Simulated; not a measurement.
# The cost of calculations on CH8B2O

CH8B2O has 12 atoms, and is taken here with a charge of −1 and with spin multiplicity 2. A run at the PBE0-D4/def2-TZVPD level (223 basis functions) took 19 s, on 4 threads of an Intel Xeon Platinum 8559C (Emerald Rapids), building on an earlier run.

Neighbour distances include: C–O 1.41 Å, B–O 1.36 Å, B–B 1.81 Å, C–H 1.10 Å. Single points, computed with an electronic-structure code. Settings: def2-TZVPD (223 functions); unrestricted; no search from other starts; started from an earlier run. Each run used 4 threads of an Intel Xeon Platinum 8559C (Emerald Rapids).
- PBE-D4: 11 s; energy −167.66196 hartree
- r²SCAN-D4: 16 s; energy −167.78425 hartree
- PBE0-D4: 19 s; energy −167.68288 hartree

No ratio to PBE-D4 is drawn for r²SCAN-D4 or PBE0-D4, because of a start from an earlier run. The highest filled level lies above zero in at least one run, where the extra charge is then held only by the finite basis.

The PBE0-D4 run was launched with `dft run in.yaml --threads 4 --pin off --events-out ev --progress --plain --max-ram 3916MiB`.

Each time is the wall time of a single run on a host shared with other jobs, which makes it rough. The times of the program are those of a development build of December 2026. Results belong to these settings; their convergence is not shown here.
